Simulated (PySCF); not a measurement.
# Timings for C6H9NSi: CAM-B3LYP and PBE0

C6H9NSi (SMILES N#CC1(C[SiH3])C2CC21) has 17 atoms, and is taken here as neutral and with spin multiplicity 1. An NMR calculation at the PBE0/pcSseg-1 level (188 basis functions) needed 36 s in PySCF, on 1 thread of an Arm Neoverse V1. Every run below took under a minute.

Neighbour distances include: Si–C 1.90 Å, C–N 1.16 Å, C–C 1.46 to 1.52 Å, Si–H 1.49 to 1.50 Å. NMR calculations, computed with PySCF 2.14.0 (with in-house routines). Settings: pcSseg-1 (188 functions); density fitting. Each run used 1 thread of an Arm Neoverse V1.
- CAM-B3LYP: 35 s; mean C shielding 144.3 ppm, mean H shielding 29.14 ppm, HOMO–LUMO gap 10.99 eV
- PBE0 (also field gradients and fields on a grid): 36 s; mean C shielding 146.2 ppm, mean H shielding 29.03 ppm, HOMO–LUMO gap 8.60 eV

No ratio is drawn from the two times, since the runs differ in settings.

Each time is the wall time of a single run on a shared host, where other jobs can slow it. The results hold for the settings shown, and need not be converged.
